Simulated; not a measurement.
How long does CCSD(T) take for NaInH2?

NaInH2 has 4 atoms, and is taken here as neutral and with spin multiplicity 1. A run at the CCSD(T)/def2-TZVPP level (110 basis functions) finished in 7.5 s, on 2 threads of an Intel Xeon Platinum 8488C (Sapphire Rapids). Every run below took under ten seconds.

Neighbour distances: Na–In 2.86 Å, In–H 1.78 to 2.03 Å, Na–H 2.09 Å. Single points, run with an electronic-structure code. Settings: def2-TZVPP (110 functions); core potential. Hardware for each run: 2 threads of an Intel Xeon Platinum 8488C (Sapphire Rapids).

Method     Energy (hartree)  Correlation energy (hartree)  HOMO–LUMO gap (eV)  Wall time  Notes
PBE-D4     −353.48017        –                             –                   1.2 s
r²SCAN-D4  −353.63672        –                             –                   1.5 s
B3LYP-D4   −353.68995        –                             –                   1.2 s
PBE0-D4    −353.49340        –                             2.92                1.1 s
ωB97M-V    −353.51917        –                             –                   3.9 s
CCSD(T)    −352.69241        −0.49850                      –                   7.5 s      5 frozen orbitals

At the same numerical settings on the same kind of machine, r²SCAN-D4 took about 1.3 times as long as PBE-D4, ωB97M-V about 3.3 times and CCSD(T) about 6.3 times.

The CCSD(T) run was launched with:
    dft run in.yaml --threads 2 --pin off --events-out ev --progress --plain --max-ram 4352MiB

Each time is the wall time of a single run on a shared host, where other jobs can slow it. The program was a development build of December 2026, and later builds may differ in speed. Unless noted, its times include a search for a lower state from other starts. Results belong to these settings; their convergence is not shown here.
